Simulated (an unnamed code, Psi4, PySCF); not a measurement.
# C3H5 at 12 levels of theory: results, times and hardware

C3H5 has 8 atoms, and is taken here with a charge of −1 and with spin multiplicity 1. A run at the CCSD(T)/def2-TZVPPD level (196 basis functions) took 14 s in the unnamed code, on 2 threads of an Intel Xeon 6975P-C (Granite Rapids).

Neighbour distances: C–C 1.39 Å, C–H 1.09 to 1.10 Å. Single points, run with the unnamed code. Settings: def2-TZVPPD (196 functions). Each run used 2 threads of an Intel Xeon 6975P-C (Granite Rapids).

| Method | Energy (hartree) | Correlation energy (hartree) | HOMO–LUMO gap (eV) | Wall time | Notes |
| --- | --- | --- | --- | --- | --- |
| PBE-D4 | −117.15580 | – | – | 0.95 s |  |
| r²SCAN-D4 | −117.23846 | – | – | 1.5 s |  |
| B3LYP-D4 | −117.33360 | – | – | 1.2 s |  |
| PBE0-D4 | −117.16710 | – | 3.14 | 1.0 s |  |
| ωB97M-V | −117.24542 | – | – | 3.2 s |  |
| CCSD(T) | −117.04570 | −0.57821 | – | 14 s | 3 frozen orbitals |

With matching settings and hardware, ωB97M-V took about 2.2 times as long as r²SCAN-D4, and CCSD(T) about 9.0 times. The highest filled level lies above zero in at least one run, where the extra charge is then held only by the finite basis.

Another geometry was used too. Neighbour distances: C–C 1.37 Å, C–H 1.08 to 1.10 Å. Single points, run with Psi4 1.11.

| Method | Basis | Energy (hartree) | HOMO–LUMO gap (eV) | Hardware | Notes |
| --- | --- | --- | --- | --- | --- |
| BP86 | aug-cc-pVDZ (114 functions) | −117.28532 | 1.05 | 1 thread, Intel Xeon Platinum 8488C (Sapphire Rapids) | also forces |
| B3LYP | def2-TZVP (123 functions) | −117.31867 | 4.58 | 1 thread, Intel Xeon Platinum 8488C (Sapphire Rapids) |  |
| B2PLYP | 6-311+G** (96 functions) | −117.16487 | – | 1 thread, Intel Xeon 6975P-C (Granite Rapids) | 3 frozen orbitals; density fitting for correlation |

No ratio to BP86/aug-cc-pVDZ is drawn for B3LYP/def2-TZVP or B2PLYP/6-311+G**, since the runs differ in hardware or settings. The highest filled level lies above zero in at least one run, where the extra charge is then held only by the finite basis.

Another geometry was used too. Neighbour distances: C–C 1.40 Å, C–H 1.09 to 1.11 Å. Single points, computed with PySCF 2.14.0 (with in-house routines). Settings: ma-def2-TZVP (135 functions); density fitting. Each one ran with 1 thread of an Intel Xeon Platinum 8259CL (Cascade Lake).

| Method | Energy (hartree) | HOMO–LUMO gap (eV) |
| --- | --- | --- |
| r²SCAN-D3(BJ) | −117.23892 | 1.88 |
| HF | −116.46701 | 5.48 |
| B3LYP-D3(BJ) | −117.33366 | 2.22 |

No ratio to r²SCAN-D3(BJ) is drawn for B3LYP-D3(BJ), since the runs differ in settings. The highest filled level lies above zero in at least one run, where the extra charge is then held only by the finite basis.

The CCSD(T)/def2-TZVPPD run was launched with `dft run in.yaml --threads 2 --pin off --events-out ev --progress --plain --max-ram 4352MiB`.

Times are wall-clock times, each measured once on a shared host, where other jobs can slow it. The times of the unnamed code are those of a development build of December 2026. Unless noted, its times include a search for a lower state from other starts. The results hold for the settings shown, and need not be converged.
